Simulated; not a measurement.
# What PBE and full CI cost for BePH

BePH has 3 atoms, and is taken here as neutral and with spin multiplicity 1. A run at the full CI/6-31G level (24 basis functions) needed 25 s, on 1 thread of an AMD EPYC 7B13 (Zen 3).

Neighbour distances: Be–P 2.04 Å, Be–H 1.34 Å. The geometry need not be a minimum. Single points, run with an electronic-structure code. Settings: 6-31G (24 functions). Each run used 1 thread of an AMD EPYC 7B13 (Zen 3).

| Method | Energy (hartree) | Correlation energy (hartree) | Wall time | Notes |
| --- | --- | --- | --- | --- |
| PBE | −356.34154 | – | 2.9 s | unrestricted |
| r²SCAN | −356.49399 | – | 6.0 s | unrestricted |
| HF | −355.80448 | – | 0.45 s | unrestricted |
| B3LYP | −356.56072 | – | 2.4 s | unrestricted |
| HSE06 | −356.36507 | – | 3.0 s | unrestricted |
| PBE0 | −356.36094 | – | 0.33 s |  |
| B2PLYP | −356.35205 | – | 1.7 s | 6 frozen orbitals; unrestricted |
| MP2 | −355.85477 | −0.06885 | 0.21 s | 5 frozen orbitals; no search from other starts; also forces |
| RPA@PBE | −355.94047 | −0.15725 | 3.6 s | 6 frozen orbitals; unrestricted |
| MRCISD+Q(2,2) | −355.88211 | – | 0.90 s | frozen core |
| CCSD(T) | −355.88145 | −0.09553 | 0.42 s | 6 frozen orbitals |
| BCCD(T) | −355.88124 | −0.09533 | 0.48 s | 6 frozen orbitals |
| CCSDT(Q) | −355.88318 | −0.09726 | 0.93 s | 6 frozen orbitals |
| CCSDTQ | −355.88306 | −0.09714 | 8.0 s | 6 frozen orbitals |
| full CI | −355.88304 | – | 25 s | 6 frozen orbitals |

At the same numerical settings on the same kind of machine, full CI took about 3.1 times as long as CCSDTQ. ⟨S²⟩ of the unrestricted determinant reaches 0.91, against 0.00 for a pure spin state. CCSDTQ lies 1.61 millihartree below CCSD(T). The T1 diagnostic reaches 0.062, so coupled cluster is less dependable here than usual.

The full CI run was launched with `dft run in.yaml --threads 1 --pin off --events-out ev --progress --plain --max-ram 2393MiB`.

Each time is the wall time of a single run on a shared host, where other jobs can slow it. The program was a development build of December 2026, and later builds may differ in speed. Unless noted, its times include a search for a lower state from other starts. Results belong to these settings; their convergence is not shown here.
